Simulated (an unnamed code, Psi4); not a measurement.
C2H6B: results and run times by method

C2H6B has 9 atoms, and is taken here with a charge of +1 and with spin multiplicity 1. A run at the PBE0/def2-TZVPD level (165 basis functions) finished in 3.6 s in the unnamed code, on 1 thread of an Arm Neoverse V2.

Neighbour distances: B–C 1.54 to 1.57 Å, C–H 1.10 to 1.11 Å, B–H 1.22 Å. Single point, run with the unnamed code. Settings: def2-TZVPD (165 functions). PBE0 took 3.6 s on 1 thread of an Arm Neoverse V2. Result: energy −104.13535 hartree.

Neighbour distances: B–C 1.54 to 1.57 Å, C–H 1.10 to 1.11 Å, B–H 1.22 Å. Single point, run with Psi4 1.11. Settings: pcseg-1 (72 functions); density fitting; PBE. Result: energy −104.05615 hartree, HOMO–LUMO gap 0.12 eV.

The PBE0/def2-TZVPD run was launched with:
    dft run input.yaml --threads 1 --pin off --max-ram 2610MiB --events-out events.jsonl --progress --plain --runs-dir runs

Times are wall-clock times, each measured once on a host shared with other jobs, which makes it rough. The times of the unnamed code are those of a development build of December 2026. Unless noted, its times include a search for a lower state from other starts. The results hold for the settings shown, and need not be converged.
